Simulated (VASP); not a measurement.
# RaPd at 2 levels of theory: results, times and hardware

The system is a periodic cell of composition RaPd. A run at the r²SCAN level (2 atoms, 8×8×8 k mesh) took 4.1 min in VASP, with 1 MPI rank on an AMD EPYC (Zen 5). Every run below took under five minutes.

Cell: 2 atoms, edges of 4.016, 4.016 and 4.061 Å, angles of 90°, 32.75 Å³ per atom. Single point with forces and stress, run with VASP 6.6.1. Settings: plane waves to 500 eV with PAW (Pd, Ra_sv); a 6×6×4 k mesh; no spin polarisation. PBE took 27 s with 1 MPI rank on an Intel Xeon. Result: no gap, pressure −0.8 GPa.

Another cell: 2 atoms, space group Cmmm, edges of 4.016, 4.016 and 4.023 Å, angles of 90°, 90° and 88.9°, 32.43 Å³ per atom. Single point with forces and stress, run with VASP 6.6.1. Settings: plane waves to 550 eV with PAW (Pd, Ra_sv); an 8×8×8 k mesh; no spin polarisation. r²SCAN took 4.1 min with 1 MPI rank on an AMD EPYC (Zen 5). Result: no gap, pressure −1.1 GPa.

The time of r²SCAN includes a first step with PBE, which took 47 s.

Each step of the r²SCAN run was launched with `mpirun -np 1 vasp_std > vasp.out`.

Times are wall-clock times, each measured once on a shared host, where other jobs can slow it. The results hold for the settings shown, and need not be converged.
